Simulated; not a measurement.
# Timings for Cu3SbP4: PBE and r²SCAN

The system is a crystal of composition Cu3SbP4. A run at the r²SCAN level (8 atoms, 8×6×6 k mesh) needed 2.6 min, on 1 thread of an Arm Neoverse V1. Every run below took under five minutes.

Starting cell: 8 atoms, space group Amm2, edges of 3.876, 6.722 and 6.722 Å, angles of 70.5°, 90° and 90°, 20.64 Å³ per atom. Relaxation of cell and atoms, computed with an electronic-structure code. Settings: plane waves to 420 eV with PAW; a 4×3×3 k mesh; no spin polarisation. PBE took 96 s on 1 thread of an Arm Neoverse V1. Result: relaxed volume 19.48 Å³/atom, no gap.

Another cell: 8 atoms, space group Amm2, edges of 3.805, 6.573 and 6.573 Å, angles of 71.6°, 90° and 90°, 19.50 Å³ per atom. Single point with forces and stress, run with an electronic-structure code. Settings: plane waves to 500 eV with PAW; an 8×6×6 k mesh; no spin polarisation. r²SCAN took 2.6 min on 1 thread of an Arm Neoverse V1. Result: no gap, pressure −2.2 GPa, largest force 0.180 eV/Å.

The r²SCAN run was launched with `dft run input.yaml --threads 1 --pin off --max-ram 2560MiB --backend cpu --events-out ev --progress --plain --runs-dir out`.

Each time is the wall time of a single run on a shared host, where other jobs can slow it. The times of the program are those of a development build of December 2026. Results belong to these settings; their convergence is not shown here.
